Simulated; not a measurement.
# How long does CCSD(T) take for CH3NSe2?

CH3NSe2 (SMILES NC1[Se][Se]1) has 7 atoms, and is taken here as neutral and with spin multiplicity 1. A run at the CCSD(T)/def2-TZVPP level (200 basis functions) took 2.1 min, on 4 threads of an Arm Neoverse V1. Every run below took under five minutes.

Neighbour distances include: Se–Se 2.35 Å, C–Se 1.93 to 2.01 Å, C–N 1.39 Å, N–H 1.01 Å. Single points, run with an electronic-structure code. Hardware for each run: 4 threads of an Arm Neoverse V1.

| Method | Basis | Energy (hartree) | Correlation energy (hartree) | HOMO–LUMO gap (eV) | Dipole (D) | Wall time | Notes |
| --- | --- | --- | --- | --- | --- | --- | --- |
| LDA | def2-TZVPP (200 functions) | −4890.16209 | – | 1.75 | – | 1.2 s |  |
| revPBE-D4 | def2-TZVPP (200 functions) | −4897.40217 | – | 1.85 | – | 2.0 s |  |
| B97M-V | def2-TZVPP (200 functions) | −4896.91348 | – | 2.38 | – | 9.5 s |  |
| r²SCAN-D4 | def2-TZVPP (200 functions) | −4897.72740 | – | 2.12 | 2.34 | 5.5 s | also forces |
| HSE06-D4 | def2-TZVPP (200 functions) | −4897.13269 | – | 2.98 | – | 3.5 s |  |
| LC-ωPBE | def2-TZVPP (200 functions) | −4897.07280 | – | 8.45 | – | 2.6 s |  |
| PBE0-D4 | def2-TZVPP (200 functions) | −4897.13146 | – | 3.75 | – | 3.2 s |  |
| B2PLYP | def2-TZVPP (200 functions) | −4896.96560 | – | – | – | 6.0 s | 20 frozen orbitals |
| MP2 | def2-QZVPP (382 functions) | −4895.42047 | −1.55583 | – | – | 22 s | 20 frozen orbitals |
| RPA@PBE | def2-TZVPP (200 functions) | −4895.10562 | −1.39684 | – | – | 4.6 s | 20 frozen orbitals |
| CCSD(T) | def2-TZVPP (200 functions) | −4894.74012 | −0.97452 | – | – | 2.1 min | 20 frozen orbitals |

At the same numerical settings on the same kind of machine, B2PLYP/def2-TZVPP took about 5.0 times as long as LDA/def2-TZVPP, RPA@PBE/def2-TZVPP about 3.8 times and CCSD(T)/def2-TZVPP about 110 times. No ratio to LDA/def2-TZVPP is drawn for r²SCAN-D4/def2-TZVPP or MP2/def2-QZVPP, since the runs differ in settings.

The CCSD(T)/def2-TZVPP run was launched with `dft run in.yaml --threads 4 --pin off --events-out ev --progress --plain --max-ram 10444MiB`.

Times are wall-clock times, each measured once on a host shared with other jobs, which makes it rough. The program was a development build of December 2026, and later builds may differ in speed. Unless noted, its times include a search for a lower state from other starts. The results hold for the settings shown, and need not be converged.
